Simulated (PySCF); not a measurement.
How long does PBE0 take for C5H11FOSi?

C5H11FOSi (SMILES C=CC(F)(CC)[SiH2]O) has 19 atoms, and is taken here as neutral and with spin multiplicity 1. A TDDFT calculation at the PBE0/def2-SVPD level (258 basis functions) needed 40 s in PySCF, on 1 thread of an Arm Neoverse V1. Every run below took under five minutes.

Neighbour distances include: Si–O 1.62 Å, Si–C 1.94 Å, C–F 1.41 Å, C–C 1.32 to 1.53 Å. TDDFT calculations with polarisability, computed with PySCF 2.14.0 (with in-house routines). Settings: def2-SVPD (258 functions); density fitting. Each run used 1 thread of an Arm Neoverse V1.

Method  Lowest singlet excitation (eV)  HOMO–LUMO gap (eV)  Wall time  Notes
BLYP    5.41                            5.08                60 s       3 singlets and 5 triplets; Tamm–Dancoff
PBE0    6.24                            7.20                40 s       1 singlet and 5 triplets; Tamm–Dancoff

No cost ratio is given, since the runs differ in settings.

Each time is the wall time of a single run on a shared host, where other jobs can slow it. The results hold for the settings shown, and need not be converged.
